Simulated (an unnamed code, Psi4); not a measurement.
# How long does CCSD(T) take for SiSbH3F?

SiSbH3F has 6 atoms, and is taken here with a charge of +1 and with spin multiplicity 1. A run at the CCSD(T)/def2-SVPD level (103 basis functions) finished in 62 s in the unnamed code, on 1 thread of an Arm Neoverse V1.

Neighbour distances: Si–Sb 2.58 Å, Sb–F 1.93 Å, Si–H 1.49 Å. Single points, run with the unnamed code. Settings: def2-SVPD (103 functions); core potential. Each run used 1 thread of an Arm Neoverse V1.

| Method | Energy (hartree) | Correlation energy (hartree) | HOMO–LUMO gap (eV) | Wall time | Notes |
| --- | --- | --- | --- | --- | --- |
| PBE | −630.67288 | – | 1.23 | 11 s |  |
| revPBE | −630.88221 | – | 1.27 | 11 s |  |
| r²SCAN | −630.93977 | – | 1.51 | 21 s |  |
| HF | −628.92330 | – | 8.57 | 5.4 s |  |
| B3LYP | −631.02377 | – | 2.59 | 13 s |  |
| PBE0 | −630.70370 | – | 3.05 | 13 s |  |
| MP2 | −629.32732 | −0.40402 | – | 6.9 s | 10 frozen orbitals |
| CCSD(T) | −629.37691 | −0.45361 | – | 62 s | 10 frozen orbitals |

At the same numerical settings on the same kind of machine, r²SCAN took about 2.0 times as long as PBE, and B3LYP about 1.2 times. No ratio to PBE is drawn for PBE0, MP2 or CCSD(T), because of different settings or searches for a lower state. MP2 gives 89 % of the correlation energy of CCSD(T).

The geometry is the same as above. Single points, computed with Psi4 1.11. Settings: def2-SVPD (103 functions); core potential. Each run used 1 thread of an Intel Xeon Platinum 8488C (Sapphire Rapids).

| Method | Energy (hartree) | HOMO–LUMO gap (eV) | Notes |
| --- | --- | --- | --- |
| ωB97X | −630.93463 | 7.23 | also forces |
| B2PLYP | −630.44466 | – | 10 frozen orbitals; density fitting for correlation |

The CCSD(T) run was launched with `dft run input.yaml --threads 1 --pin off --max-ram 2610MiB --events-out events.jsonl --progress --plain --runs-dir runs`.

Times are wall-clock times, each measured once on a host shared with other jobs, which makes it rough. The unnamed code was a development build of December 2026, and later builds may differ in speed. Unless noted, its times include a search for a lower state from other starts. The results hold for the settings shown, and need not be converged.
